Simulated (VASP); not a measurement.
Timings for LaSi2C2: RPBE, r²SCAN and more

The system is a crystal of composition LaSi2C2. A run at the r²SCAN level (10 atoms, 4×4×2 k mesh) finished in 2.7 min in VASP, with 1 MPI rank on an Intel Xeon 6975P-C (Granite Rapids). Every run below took under five minutes.

Cell: 10 atoms, space group P4_2/mmc, edges of 4.140, 4.140 and 8.583 Å, angles of 90°, 14.71 Å³ per atom. Single points with forces and stress, computed with VASP 6.6.1. Settings: a 4×4×2 k mesh; no spin polarisation.

Method  Basis                    Gap (eV)  Pressure (GPa)  Largest force (eV/Å)  Wall time  Hardware
RPBE    PAW (C, La, Si), 800 eV  none      27.7            4.304                 2.5 min    1 MPI rank, Intel Xeon Platinum 8259CL (Cascade Lake)
revPBE  PAW (C, La, Si), 800 eV  none      27.1            4.299                 2.3 min    1 MPI rank, Intel Xeon Platinum 8259CL (Cascade Lake)
r²SCAN  PAW (C, La, Si), 520 eV  none      24.3            4.313                 2.7 min    1 MPI rank, Intel Xeon 6975P-C (Granite Rapids)

No ratio to RPBE is drawn for r²SCAN, since the runs differ in hardware and settings. The forces show that the atoms are well away from equilibrium. The time of r²SCAN includes a first step with PBE, which took 34 s.

Each step of the r²SCAN run was launched with:
    mpirun -np 1 vasp_std > vasp.out

Each time is the wall time of a single run on a shared host, where other jobs can slow it. Results belong to these settings; their convergence is not shown here.
